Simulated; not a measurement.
# Timings for Ni2Cu: PBE, CCSD(T) and more

Ni2Cu has 3 atoms, and is taken here with a charge of +1 and with spin multiplicity 3, which need not be its ground state. A run at the CCSD(T)/def2-TZVP level (135 basis functions) needed 69 s, on 4 threads of an Arm Neoverse V1, building on an earlier run. Every run below took under five minutes.

Neighbour distances: Ni–Cu 2.40 Å, Ni–Ni 2.41 Å. Single points, computed with an electronic-structure code. Settings: def2-TZVP (135 functions); unrestricted; no search from other starts; started from an earlier run. Each one ran with 4 threads of an Arm Neoverse V1.

| Method | Energy (hartree) | Correlation energy (hartree) | Wall time | Notes |
| --- | --- | --- | --- | --- |
| PBE-D4 | −4656.25552 | – | 14 s |  |
| r²SCAN-D4 | −4656.89977 | – | 24 s |  |
| HF | −4652.36855 | – | 9.5 s |  |
| CAM-B3LYP-D4 | −4657.23221 | – | 27 s |  |
| PBE0-D4 | −4656.22749 | – | 16 s |  |
| r²SCANh-D4 | −4656.83503 | – | 29 s |  |
| B2PLYP | −4656.21518 | – | 27 s | 19 frozen orbitals |
| RPA@PBE | −4654.31438 | −2.30528 | 13 s | 19 frozen orbitals |
| CCSD(T) | −4653.87545 | −1.50690 | 69 s | 19 frozen orbitals |

No ratio to PBE-D4 is drawn for the higher levels, because of different settings or a start from an earlier run.

The CCSD(T) run was launched with `dft run in.yaml --threads 4 --pin off --events-out ev --progress --plain --max-ram 3916MiB`.

Each time is the wall time of a single run on a host shared with other jobs, which makes it rough. The times of the program are those of a development build of December 2026. Results belong to these settings; their convergence is not shown here.
